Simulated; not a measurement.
# SiNBr2: results and run times by method

SiNBr2 (SMILES [N-]=[Si](Br)Br) has 4 atoms, and is taken here with a charge of −1 and with spin multiplicity 3, which need not be its ground state. A run at the CCSD(T)/def2-SVPD level (126 basis functions) needed 2.2 min, on 2 threads of an Intel Xeon at 2.7 GHz.

Neighbour distances: Si–Br 2.42 Å, Si–N 1.72 Å. Single points, computed with an electronic-structure code. Settings: unrestricted. Each one ran with 2 threads of an Intel Xeon at 2.7 GHz.

| Method | Basis | Energy (hartree) | Correlation energy (hartree) | Wall time | Notes |
| --- | --- | --- | --- | --- | --- |
| PBE0 | def2-TZVPD (194 functions) | −5491.87333 | – | 21 s | also forces |
| MP2 | def2-TZVPPD (199 functions) | −5489.12542 | −0.79691 | 33 s | 24 frozen orbitals |
| CCSD(T) | def2-SVPD (126 functions) | −5488.26681 | −0.73133 | 2.2 min | 24 frozen orbitals |

No ratio to PBE0/def2-TZVPD is drawn for MP2/def2-TZVPPD or CCSD(T)/def2-SVPD, since the runs differ in settings.

The CCSD(T)/def2-SVPD run was launched with `dft run input.yaml --threads 2 --pin off --max-ram 4350MiB --events-out events.jsonl --progress --plain --runs-dir runs`.

Times are wall-clock times, each measured once on a shared host, where other jobs can slow it. The program was a development build of December 2026, and later builds may differ in speed. Unless noted, its times include a search for a lower state from other starts. Results belong to these settings; their convergence is not shown here.
